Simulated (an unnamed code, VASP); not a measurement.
# How long does HSE06 take for CrO3?

The system is a crystal of composition CrO3. A run at the HSE06 level (8 atoms, 3×3×2 k mesh) finished in 74 min in VASP, with 1 MPI rank on an Intel Xeon Platinum 8488C (Sapphire Rapids).

Starting cell: 8 atoms, space group Ama2, edges of 5.784, 5.357 and 5.357 Å, angles of 121°, 90° and 90°, 17.78 Å³ per atom. Relaxation of cell and atoms, run with the unnamed code. Settings: plane waves to 420 eV with PAW; a 6×6×6 k mesh; no spin polarisation; PBE. Result: relaxed volume 18.41 Å³/atom, gap 2.30 eV.

Another cell: 8 atoms, space group Ama2, edges of 4.903, 4.903 and 5.743 Å, angles of 90°, 90° and 121.5°, 14.71 Å³ per atom. Single point with forces and stress, computed with VASP 6.6.1. Settings: plane waves to 520 eV with PAW (Cr_pv, O); a 3×3×2 k mesh; no spin polarisation. HSE06 took 74 min with 1 MPI rank on an Intel Xeon Platinum 8488C (Sapphire Rapids). Result: gap 3.27 eV, pressure 8.7 GPa, largest force 6.294 eV/Å.

The forces show that the atoms are well away from equilibrium. The time of HSE06 includes a first step with PBE, which took 42 s.

Each step of the HSE06 run was launched with `mpirun -np 1 vasp_std > vasp.out`.

Each time is the wall time of a single run on a host shared with other jobs, which makes it rough. The unnamed code was a development build of December 2026. Gaps are read on the k mesh, which can miss the band edges. Results belong to these settings; their convergence is not shown here.
